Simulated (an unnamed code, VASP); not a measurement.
How long does r²SCAN take for HgGe3S4?

The system is a crystal of composition HgGe3S4. A relaxation of cell and atoms at the r²SCAN+rVV10 level (8 atoms, 4×4×4 k mesh) needed 16 min in VASP, with 1 MPI rank on an Intel Xeon.

Starting cell: 8 atoms, space group Pm-3m, edges of 5.365 Å, angles of 90°, 19.30 Å³ per atom. Relaxation of cell and atoms, computed with VASP 6.6.1. Settings: plane waves to 550 eV with PAW (Ge_d, Hg, S); a 4×4×4 k mesh; no spin polarisation. r²SCAN+rVV10 took 16 min with 1 MPI rank on an Intel Xeon. Result: relaxed volume 19.70 Å³/atom, no gap.

The time of r²SCAN+rVV10 includes a first relaxation with PBE, which took 2.5 min.

Starting cell: 8 atoms, space group Pm-3m, edges of 5.860 Å, angles of 90°, 25.16 Å³ per atom. Relaxation of cell and atoms, computed with the unnamed code. Settings: plane waves to 420 eV with PAW; a 4×4×4 k mesh; no spin polarisation; PBEsol. Result: relaxed volume 19.30 Å³/atom, no gap.

Each step of the r²SCAN+rVV10 run was launched with:
    mpirun -np 1 vasp_std > vasp.out

Each time is the wall time of a single run on a shared host, where other jobs can slow it. The unnamed code was a development build of December 2026. The results hold for the settings shown, and need not be converged.
